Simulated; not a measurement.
C2H3BCl2 at 11 levels of theory: results, times and hardware

C2H3BCl2 (SMILES ClB1CC1Cl) has 8 atoms, and is taken here as neutral and with spin multiplicity 1. A run at the CCSD(T)/def2-TZVPP level (219 basis functions) needed 91 s, on 2 threads of an AMD EPYC 7B13 (Zen 3).

Neighbour distances include: C–Cl 1.76 Å, B–Cl 1.71 Å, C–C 1.55 Å, B–C 1.52 Å. Single points, computed with an electronic-structure code. Each run used 2 threads of an AMD EPYC 7B13 (Zen 3).

Method     Basis                       Energy (hartree)  Correlation energy (hartree)  HOMO–LUMO gap (eV)  Dipole (D)  Wall time  Notes
LDA        def2-TZVPP (219 functions)  −1019.34490       –                             3.12                –           1.6 s
revPBE-D4  def2-TZVPP (219 functions)  −1023.14506       –                             3.29                –           2.4 s
B97M-V     def2-TZVPP (219 functions)  −1023.09943       –                             3.95                –           8.5 s
r²SCAN-D4  def2-TZVPP (219 functions)  −1023.19706       –                             3.79                1.85        5.5 s      also forces
HSE06-D4   def2-TZVPP (219 functions)  −1022.87297       –                             4.72                –           4.0 s
PBE0-D4    def2-TZVPP (219 functions)  −1022.89518       –                             5.51                –           3.8 s
ωB97X-V    def2-TZVPP (219 functions)  −1023.15658       –                             10.14               –           8.5 s
PBE-QIDH   def2-TZVPP (219 functions)  −1022.70313       –                             –                   –           6.5 s      13 frozen orbitals
MP2        def2-QZVPP (401 functions)  −1022.10479       −0.86400                      –                   –           20 s       13 frozen orbitals
RPA@PBE    def2-TZVPP (219 functions)  −1022.47146       −1.31179                      –                   –           5.5 s      13 frozen orbitals
CCSD(T)    def2-TZVPP (219 functions)  −1022.09686       −0.88577                      –                   –           91 s       13 frozen orbitals

With matching settings and hardware, PBE-QIDH/def2-TZVPP took about 4.2 times as long as LDA/def2-TZVPP, RPA@PBE/def2-TZVPP about 3.5 times and CCSD(T)/def2-TZVPP about 58 times. No ratio to LDA/def2-TZVPP is drawn for r²SCAN-D4/def2-TZVPP or MP2/def2-QZVPP, since the runs differ in settings.

The CCSD(T)/def2-TZVPP run was launched with:
    dft run in.yaml --threads 2 --pin off --events-out ev --progress --plain --max-ram 4352MiB

Times are wall-clock times, each measured once on a shared host, where other jobs can slow it. The program was a development build of December 2026, and later builds may differ in speed. Unless noted, its times include a search for a lower state from other starts. Results belong to these settings; their convergence is not shown here.
